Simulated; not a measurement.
What PBE and r²SCAN cost for La4Hf2O

The system is a crystal of composition La4Hf2O. A run at the r²SCAN level (7 atoms, 10×10×2 k mesh) finished in 72 s, on 1 thread of an Intel Xeon at 2.7 GHz.

Cell: 7 atoms, space group P4/mmm, edges of 3.500, 3.500 and 15.313 Å, angles of 90°, 26.80 Å³ per atom. Single points with forces and stress, run with an electronic-structure code. Settings: no spin polarisation. Each run used 1 thread of an Intel Xeon at 2.7 GHz.

Method  Basis        k mesh   Gap (eV)  Pressure (GPa)  Largest force (eV/Å)  Wall time
PBE     PAW, 420 eV  6×6×2    none      0.2             0.024                 17 s
r²SCAN  PAW, 500 eV  10×10×2  none      −0.3            0.026                 72 s

No ratio is drawn from the two times, since the runs differ in settings.

The r²SCAN run was launched with:
    dft run input.yaml --threads 1 --pin off --max-ram 2560MiB --backend cpu --events-out ev --progress --plain --runs-dir out

Each time is the wall time of a single run on a host shared with other jobs, which makes it rough. The times of the program are those of a development build of December 2026. The results hold for the settings shown, and need not be converged.
